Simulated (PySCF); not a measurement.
# Timings for C4H4Cl3GaO2: ωB97X-D and PBE0

C4H4Cl3GaO2 (SMILES ClC(Cl)(Cl)C1=C[O][GaH2-][O+]=C1) has 14 atoms, and is taken here as neutral and with spin multiplicity 1. An NMR calculation at the PBE0/pcSseg-1 level (235 basis functions) took 2.5 min in PySCF, on 1 thread of an Intel Xeon at 2.5 GHz. Every run below took under five minutes.

Neighbour distances include: Ga–O 1.96 to 1.97 Å, C–Cl 1.78 to 1.80 Å, C–O 1.25 to 1.26 Å, C–C 1.40 to 1.50 Å. NMR calculations, run with PySCF 2.14.0 (with in-house routines). Settings: pcSseg-1 (235 functions); density fitting. Each one ran with 1 thread of an Intel Xeon at 2.5 GHz.

| Method | Mean C shielding (ppm) | Mean H shielding (ppm) | HOMO–LUMO gap (eV) | Wall time | Notes |
| --- | --- | --- | --- | --- | --- |
| PBE0 | 26.4 | 24.36 | 5.20 | 2.5 min | continuum solvent, tetrahydrofuran |
| ωB97X-D | 26.9 | 24.47 | 8.69 | 3.1 min |  |

No ratio is drawn from the two times, since the runs differ in settings.

Times are wall-clock times, each measured once on a shared host, where other jobs can slow it. The results hold for the settings shown, and need not be converged.
